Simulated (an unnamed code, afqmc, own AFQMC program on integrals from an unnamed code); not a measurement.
# How long does CCSD(T) take for SiH4?

SiH4 has 5 atoms, and is taken here as neutral and with spin multiplicity 5, which need not be its ground state. A run at the CCSD(T)/def2-QZVPP level (190 basis functions) took 17 s in the unnamed code, on 4 threads of an Arm Neoverse V1.

Neighbour distances: Si–H 1.53 Å. Single points, run with the unnamed code.

| Method | Basis | Energy (hartree) | Correlation energy (hartree) | Wall time | Hardware | Notes |
| --- | --- | --- | --- | --- | --- | --- |
| PBE | 6-31G (21 functions) | −291.20974 | – | 1.1 s | 1 thread, Arm Neoverse V2 | unrestricted |
| r²SCAN | 6-31G (21 functions) | −291.34015 | – | 2.3 s | 1 thread, Arm Neoverse V2 | unrestricted |
| HF | 6-31G (21 functions) | −290.73534 | – | 0.15 s | 1 thread, Arm Neoverse V2 | unrestricted |
| B3LYP | 6-31G (21 functions) | −291.38593 | – | 1.4 s | 1 thread, Arm Neoverse V2 | unrestricted |
| PBE0 | 6-31G (21 functions) | −291.23371 | – | 1.6 s | 1 thread, Arm Neoverse V2 | unrestricted |
| ωB97M-V | 6-31G (21 functions) | −291.29994 | – | 7.0 s | 1 thread, Arm Neoverse V2 | unrestricted |
| B2PLYP | 6-31G (21 functions) | −291.19396 | – | 1.7 s | 1 thread, Arm Neoverse V2 | 5 frozen orbitals; unrestricted |
| MP2 | STO-3G (13 functions) | −287.33549 | −0.02706 | 0.09 s | 1 thread, Arm Neoverse V2 | no frozen orbitals; unrestricted |
| RPA@PBE | 6-31G (21 functions) | −290.85613 | −0.14318 | 1.5 s | 1 thread, Arm Neoverse V2 | 5 frozen orbitals; unrestricted |
| MRCISD+Q(4,6) | 6-31G (21 functions) | −290.80001 | – | 1.2 s | 1 thread, Arm Neoverse V2 | restricted open-shell |
| CCSD | 6-31G (21 functions) | −290.79476 | −0.05941 | 0.36 s | 1 thread, Arm Neoverse V2 | 5 frozen orbitals; unrestricted |
| CCSD(T) | 6-31G (21 functions) | −290.79592 | −0.06057 | 0.42 s | 1 thread, Arm Neoverse V2 | 5 frozen orbitals; unrestricted |
| CCSD(T) | cc-pVTZ (90 functions) | −290.98670 | −0.14682 | 2.6 s | 1 × NVIDIA H100 + 2 threads, AMD EPYC 7R13 (Zen 3) | 5 frozen orbitals; unrestricted; also forces |
| CCSD(T) | def2-QZVPP (190 functions) | −291.00324 | −0.15438 | 17 s | 4 threads, Arm Neoverse V1 | 5 frozen orbitals; unrestricted |
| CCSDT | cc-pVDZ (38 functions) | −290.94059 | −0.12207 | 3.6 s | 1 thread, Arm Neoverse V2 | 5 frozen orbitals; unrestricted; no search from other starts |
| CCSDT(Q) | 6-31G (21 functions) | −290.79664 | −0.06130 | 1.4 s | 1 thread, Arm Neoverse V2 | 5 frozen orbitals; unrestricted |
| CCSDTQ | 6-31G (21 functions) | −290.79667 | −0.06132 | 9.5 s | 1 thread, Arm Neoverse V2 | 5 frozen orbitals; unrestricted |
| full CI | 6-31G (21 functions) | −290.79667 | – | 2.6 s | 1 thread, Arm Neoverse V2 | 5 frozen orbitals; restricted open-shell |

No ratio to PBE/6-31G is drawn for the higher levels, because of different hardware or settings or searches for a lower state. CCSDTQ/6-31G lies 0.75 millihartree below CCSD(T)/6-31G.

The geometry is the same as above. Single point, run with afqmc (an in-house AFQMC program). Settings: cc-pVDZ (38 functions); unrestricted; 8 correlated electrons; integrals made beforehand. AFQMC/CISD (phaseless, with the CISD trial state; statistical error 0.20 millihartree) result: energy −290.93942 hartree.

The CCSD(T)/def2-QZVPP run was launched with `dft run in.yaml --threads 4 --pin off --events-out ev --progress --plain --max-ram 9574MiB`.

Times are wall-clock times, each measured once on a host shared with other jobs, which makes it rough. Other jobs may have used the GPU too. The times of the unnamed code are those of a development build of December 2026. Unless noted, its times include a search for a lower state from other starts. Results belong to these settings; their convergence is not shown here.
